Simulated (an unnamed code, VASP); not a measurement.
# How long does r²SCAN take for TlGaSe2?

The system is a crystal of composition TlGaSe2. A relaxation of cell and atoms at the r²SCAN+rVV10 level (8 atoms, 12×12×2 k mesh) finished in 91 s in the unnamed code, on 4 threads of an Arm Neoverse V2.

Starting cell: 8 atoms, space group P6_3/mmc, edges of 3.800, 3.800 and 14.939 Å, angles of 90°, 90° and 120°, 23.36 Å³ per atom. Relaxation of cell and atoms, run with the unnamed code. Further output: fields on a grid. Settings: plane waves to 500 eV with PAW; a 12×12×2 k mesh; no spin polarisation. r²SCAN+rVV10 took 91 s on 4 threads of an Arm Neoverse V2. Result: relaxed volume 23.82 Å³/atom, no gap.

The cell is the same as at the start above. Single point with forces and stress, run with VASP 6.6.1. Settings: plane waves to 500 eV with PAW (Ga_d, Se, Tl_d); a 6×6×2 k mesh; no spin polarisation; PBEsol. Result: no gap, pressure 0.1 GPa, largest force 0.012 eV/Å.

The r²SCAN+rVV10 run was launched with `dft run input.yaml --threads 4 --pin off --max-ram 4608MiB --backend cpu --events-out ev --progress --plain --runs-dir out`.

Each time is the wall time of a single run on a host shared with other jobs, which makes it rough. The times of the unnamed code are those of a development build of December 2026. The results hold for the settings shown, and need not be converged.
